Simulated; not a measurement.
# The cost of calculations on W17CuS36

The system is a supercell of composition W17CuS36 with a charge of −3 per cell. A run at the HSE06 level (54 atoms, 1×1×1 shifted k mesh) needed 96 s, on one NVIDIA H100 GPU and 2 threads of an AMD EPYC 7R13 (Zen 3), building on an earlier run.

Cell: 54 atoms, edges of 9.381, 9.381 and 12.165 Å, angles of 90°, 90° and 120°, 17.17 Å³ per atom. Single points with forces, computed with an electronic-structure code. Settings: a 1×1×1 shifted k mesh; spin-polarised; total moment held. Hardware for each run: one NVIDIA H100 GPU and 2 threads of an AMD EPYC 7R13 (Zen 3).

| Method | Basis | Gap (eV) | Largest force (eV/Å) | Net moment (μB) | Wall time | Notes |
| --- | --- | --- | --- | --- | --- | --- |
| LDA | PAW (an earlier set), 420 eV | 0.06 | 0.446 | 2.00 | 6.8 s |  |
| PBE | PAW (an earlier set), 550 eV | 0.12 | 0.010 | 2.00 | 8.2 s |  |
| r²SCAN | PAW (an earlier set), 500 eV | 0.25 | 0.328 | 2.00 | 25 s |  |
| HSE06 | PAW (an earlier set), 420 eV | – | 0.574 | – | 96 s | started from an earlier run; also populations, field gradients and analysis of states |

No ratio to PBE is drawn for r²SCAN or HSE06, since the runs differ in settings. At one k point in this cell, the results of HSE06 may be off.

Times are wall-clock times, each measured once on a shared host, where other jobs can slow it. Other jobs may have used the GPU too. The times of the program are those of a development build of December 2026. With spin, its times can include a search for a lower state. Gaps lie between the cell's highest filled and lowest empty level on the k mesh. The 1×1×1 mesh is coarse, and a denser one would cost more. The results hold for the settings shown, and need not be converged.
